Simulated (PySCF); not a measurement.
# Timings for GaHOI2: PBE, CCSD(T) and more

GaHOI2 has 5 atoms, and is taken here as neutral and with spin multiplicity 1. A run at the CCSD(T)/def2-TZVP level (185 basis functions) took 8.8 min in PySCF, on 4 threads of an Intel Xeon Platinum 8559C (Emerald Rapids). Every run below took under ten minutes.

Neighbour distances: Ga–I 2.46 to 2.47 Å, Ga–O 1.77 Å, O–H 0.96 Å. Single points, run with PySCF 2.14.0. Settings: def2-TZVPP (193 functions); density fitting; core potential. Each one ran with 2 threads of an Intel Xeon Platinum 8175M (Skylake).

| Method | Energy (hartree) | HOMO–LUMO gap (eV) | Dipole (D) | Wall time | Notes |
| --- | --- | --- | --- | --- | --- |
| PBE-D4 | −2595.88925 | 3.90 | 0.99 | 32 s |  |
| SVWN5 | −2591.91999 | 3.78 | 1.03 | 24 s |  |
| r²SCAN-D4 | −2596.46717 | 4.43 | 1.03 | 34 s |  |
| B3LYP-D4 | −2596.52531 | 5.33 | 1.04 | 16 s |  |
| PBE0-D4 | −2595.97823 | 5.87 | 1.05 | 16 s |  |
| ωB97M-V | −2596.11889 | 9.79 | 1.07 | 73 s |  |
| PBE-QIDH | −2595.15940 | – | – | 16 s | 23 frozen orbitals |

On like hardware and at like settings, r²SCAN-D4 took about 1.1 times as long as PBE-D4, ωB97M-V about 2.3 times and PBE-QIDH about 0.50 times. A ratio under one can come from fewer iterations or a quieter host.

Neighbour distances: Ga–I 2.46 to 2.47 Å, Ga–O 1.77 Å, O–H 0.96 Å. Single points, run with PySCF 2.14.0. Settings: density fitting; core potential. Each run used 4 threads of an Intel Xeon Platinum 8559C (Emerald Rapids).

| Method | Basis | Energy (hartree) | Correlation energy (hartree) | Wall time | Notes |
| --- | --- | --- | --- | --- | --- |
| MP2 | def2-TZVPP (193 functions) | −2593.65374 | −1.44823 | 3.9 s | 18 frozen orbitals |
| CCSD(T) | def2-TZVP (185 functions) | −2593.62183 | −1.41794 | 8.8 min | 18 frozen orbitals |

No cost ratio is given, since the runs differ in settings.

The CCSD(T)/def2-TZVP run was launched with `python input.py`.

Times are wall-clock times, each measured once on a shared host, where other jobs can slow it. Results belong to these settings; their convergence is not shown here.
